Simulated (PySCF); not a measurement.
# The cost of calculations on C3H8F3PSi2

C3H8F3PSi2 (SMILES FC(F)(F)C1C([SiH3])P1[SiH3]) has 17 atoms, and is taken here as neutral and with spin multiplicity 1. An NMR calculation at the PBE0/pcSseg-1 level (214 basis functions) took 38 s in PySCF, on 1 thread of an Arm Neoverse V2.

Neighbour distances include: Si–P 2.27 Å, C–P 1.86 to 1.88 Å, Si–C 1.89 Å, C–F 1.33 to 1.34 Å. NMR calculations, computed with PySCF 2.14.0 (with in-house routines). Settings: pcSseg-1 (214 functions); density fitting. Each one ran with 1 thread of an Arm Neoverse V2.

| Method | Mean C shielding (ppm) | Mean H shielding (ppm) | HOMO–LUMO gap (eV) | Wall time | Notes |
| --- | --- | --- | --- | --- | --- |
| PBE0 | 127.8 | 27.86 | 7.02 | 38 s | continuum solvent, benzene |
| mPW1PW91 | 127.0 | 27.99 | 7.02 | 37 s |  |

No ratio is drawn from the two times, since the runs differ in settings.

Times are wall-clock times, each measured once on a host shared with other jobs, which makes it rough. The results hold for the settings shown, and need not be converged.
